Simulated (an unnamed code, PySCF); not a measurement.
C2H9NOSi at 10 levels of theory: results, times and hardware

C2H9NOSi (SMILES CN[SiH2]OC) has 14 atoms, and is taken here as neutral and with spin multiplicity 1. A run at the CCSD(T)/def2-TZVPP level (292 basis functions) finished in 3.2 s in the unnamed code, on one NVIDIA H100 GPU and 2 threads of an AMD EPYC 7R13 (Zen 3).

Neighbour distances include: Si–O 1.65 Å, Si–N 1.70 Å, C–O 1.41 Å, C–N 1.45 Å. Single points, computed with the unnamed code. Each one ran with one NVIDIA H100 GPU and 2 threads of an AMD EPYC 7R13 (Zen 3).

Method     Basis                       Energy (hartree)  Correlation energy (hartree)  HOMO–LUMO gap (eV)  Dipole (D)  Wall time  Notes
PBE-D4     def2-TZVPP (292 functions)  −500.83480        –                             5.53                2.02        1.8 s      also forces
r²SCAN-D4  def2-TZVPP (292 functions)  −501.10037        –                             6.37                2.04        2.0 s      also forces
B3LYP-D4   def2-TZVPP (292 functions)  −501.29308        –                             7.21                2.03        1.9 s      also forces
PBE0-D4    def2-TZVPP (292 functions)  −500.88409        –                             7.73                –           1.6 s
ωB97X-V    def2-TZVPP (292 functions)  −501.13557        –                             12.06               –           2.1 s
B2PLYP     def2-TZVPP (292 functions)  −500.95543        –                             –                   –           1.9 s      9 frozen orbitals
MP2        def2-QZVPP (568 functions)  −500.39072        −0.99231                      –                   –           2.8 s      9 frozen orbitals
CCSD(T)    def2-TZVPP (292 functions)  −500.38916        −1.01087                      –                   –           3.2 s      9 frozen orbitals

No ratio to PBE-D4/def2-TZVPP is drawn for the higher levels, because of different settings or a GPU on a shared host.

Another geometry was used too. Neighbour distances include: Si–O 1.67 Å, Si–N 1.72 Å, C–O 1.40 Å, C–N 1.44 Å. NMR calculations, computed with PySCF 2.14.0 (with in-house routines). Settings: pcSseg-1 (137 functions); density fitting. Each one ran with 1 thread of an Arm Neoverse V1.

Method  Mean C shielding (ppm)  Mean H shielding (ppm)  HOMO–LUMO gap (eV)
PBE     135.3                   27.89                   5.70
B3LYP   135.5                   28.21                   7.41

The CCSD(T)/def2-TZVPP run was launched with:
    dft run in.yaml --threads 2 --pin off --events-out ev --progress --plain --max-ram 22528MiB --backend cuda --devices 0, --max-vram 18GiB

Each time is the wall time of a single run on a shared host, where other jobs can slow it. Other jobs may have used the GPU too. The times of the unnamed code are those of a development build of December 2026. Unless noted, its times include a search for a lower state from other starts. Results belong to these settings; their convergence is not shown here.
